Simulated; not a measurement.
# C4H4N2S: results and run times by method

C4H4N2S (SMILES Sc1ccnnc1) has 11 atoms, and is taken here as neutral and with spin multiplicity 1. A run at the r²SCAN-D4/def2-SVP level (122 basis functions) needed 2.3 s, on 2 threads of an Intel Xeon at 2.7 GHz. Every run below took under ten seconds.

Neighbour distances include: C–S 1.76 Å, N–N 1.30 Å, C–N 1.31 to 1.32 Å, C–C 1.39 to 1.40 Å. Single points, run with an electronic-structure code. Hardware for each run: 2 threads of an Intel Xeon at 2.7 GHz.

| Method | Basis | Energy (hartree) | Wall time | Notes |
| --- | --- | --- | --- | --- |
| r²SCAN-D4 | def2-SVP (122 functions) | −661.98370 | 2.3 s | no search from other starts |
| HF | STO-3G (43 functions) | −652.53675 | 0.49 s |  |

No ratio is drawn from the two times, since the runs differ in settings.

The r²SCAN-D4/def2-SVP run was launched with `dft run input.yaml --threads 2 --pin off --max-ram 4350MiB --events-out events.jsonl --progress --plain --runs-dir runs`.

Each time is the wall time of a single run on a host shared with other jobs, which makes it rough. The program was a development build of December 2026, and later builds may differ in speed. Unless noted, its times include a search for a lower state from other starts. Results belong to these settings; their convergence is not shown here.
